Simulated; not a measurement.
# The cost of calculations on GaGeNH4O

GaGeNH4O (SMILES [OH+]=[Ge]=[NH+][GaH2-2]) has 8 atoms, and is taken here as neutral and with spin multiplicity 1. A run at the CCSD(T)/def2-SVP level (112 basis functions) finished in 15 s, on 2 threads of an Intel Xeon Platinum 8259CL (Cascade Lake).

Neighbour distances include: Ge–O 1.80 Å, Ge–N 1.83 Å, Ga–N 1.84 Å, Ga–H 1.56 Å. Single points, run with an electronic-structure code. Each one ran with 2 threads of an Intel Xeon Platinum 8259CL (Cascade Lake).
- MP2 (def2-TZVPP, 214 functions; 20 frozen orbitals): 6.6 s; energy −4131.28861 hartree, correlation energy −0.92158 hartree
- CCSD(T) (def2-SVP, 112 functions; 20 frozen orbitals): 15 s; energy −4130.50777 hartree, correlation energy −0.82203 hartree

No ratio is drawn from the two times, since the runs differ in settings.

Another geometry was used too. Neighbour distances include: Ge–O 1.80 Å, Ge–N 1.85 Å, Ga–N 1.84 Å, Ga–H 1.56 Å. Single point, run with an electronic-structure code. Settings: def2-SVP (112 functions); no search from other starts. r²SCAN-D4 took 2.8 s on 2 threads of an Intel Xeon Platinum 8259CL (Cascade Lake). Result: energy −4133.59356 hartree, HOMO–LUMO gap 3.95 eV.

The CCSD(T)/def2-SVP run was launched with `dft run input.yaml --threads 2 --pin off --max-ram 4350MiB --events-out events.jsonl --progress --plain --runs-dir runs`.

Times are wall-clock times, each measured once on a host shared with other jobs, which makes it rough. The times of the program are those of a development build of December 2026. Unless noted, its times include a search for a lower state from other starts. The results hold for the settings shown, and need not be converged.
